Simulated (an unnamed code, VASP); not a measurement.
# The cost of calculations on Ge18Si12

The system is an interface cell of composition Ge18Si12. A run at the HSE06+SOC level (30 atoms, 4×4×1 k mesh) took 2.9 min in the unnamed code, on one NVIDIA GB300 GPU and 8 threads of an Arm Neoverse V2.

Cell: 30 atoms, edges of 4.013, 4.013 and 47.863 Å, angles of 90°, 90° and 120°. Single point with forces, populations and analysis of states, computed with the unnamed code. Settings: plane waves to 420 eV with PAW; a 4×4×1 k mesh; noncollinear spin. HSE06+SOC took 2.9 min on one NVIDIA GB300 GPU and 8 threads of an Arm Neoverse V2. Result: gap 0.41 eV, largest force 0.065 eV/Å.

The cell is the same as above. Single point with forces and stress, computed with VASP 6.6.1. Settings: plane waves to 410 eV with PAW (Ge_d, Si); a 6×6×1 k mesh; no spin polarisation; PBEsol. Result: gap 0.09 eV, largest force 0.023 eV/Å.

The HSE06+SOC run was launched with `dft run in.yaml --threads 8 --pin off --max-ram 118750MiB --runs-dir r --events-out ev --progress --plain --backend cuda --devices 0,`.

Times are wall-clock times, each measured once on a host shared with other jobs, which makes it rough. Other jobs may have used the GPU too. The unnamed code was a development build of December 2026, and later builds may differ in speed. With spin, its times can include a search for a lower state. Gaps lie between the cell's highest filled and lowest empty level on the k mesh. Results belong to these settings; their convergence is not shown here.
